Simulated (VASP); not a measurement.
# WGaNS2: results and run times by method

The system is an interface cell of composition WGaNS2. A run at the HSE06 level (5 atoms, 6×6×1 k mesh) took 65 min in VASP, with 1 MPI rank on an AMD EPYC (Zen 5).

Cell: 5 atoms, edges of 3.174, 3.174 and 21.340 Å, angles of 90°, 90° and 120°. Single points with forces and stress, computed with VASP 6.6.1. Settings: no spin polarisation.
- PBEsol (plane waves to 520 eV with PAW (Ga_d, N, S, W_sv); 12×12×1 mesh): 3.1 min with 1 MPI rank on an Intel Xeon Platinum 8481C (Sapphire Rapids); gap 1.65 eV, largest force 0.073 eV/Å
- r²SCAN+rVV10 (plane waves to 580 eV with PAW (Ga_d, N, S, W_sv); 12×12×1 mesh): 13 min with 1 MPI rank on an Intel Xeon; gap 1.74 eV, largest force 0.035 eV/Å
- HSE06 (plane waves to 520 eV with PAW (Ga_d, N, S, W_sv); 6×6×1 mesh): 65 min with 1 MPI rank on an AMD EPYC (Zen 5); gap 2.22 eV, largest force 0.352 eV/Å

No ratio to PBEsol is drawn for r²SCAN+rVV10 or HSE06, since the runs differ in hardware and settings. The times of r²SCAN+rVV10 and HSE06 include a first step with PBE, which took 2.8 min and 60 s.

Each step of the HSE06 run was launched with `mpirun -np 1 vasp_std > vasp.out`.

Each time is the wall time of a single run on a shared host, where other jobs can slow it. Gaps lie between the cell's highest filled and lowest empty level on the k mesh. The results hold for the settings shown, and need not be converged.
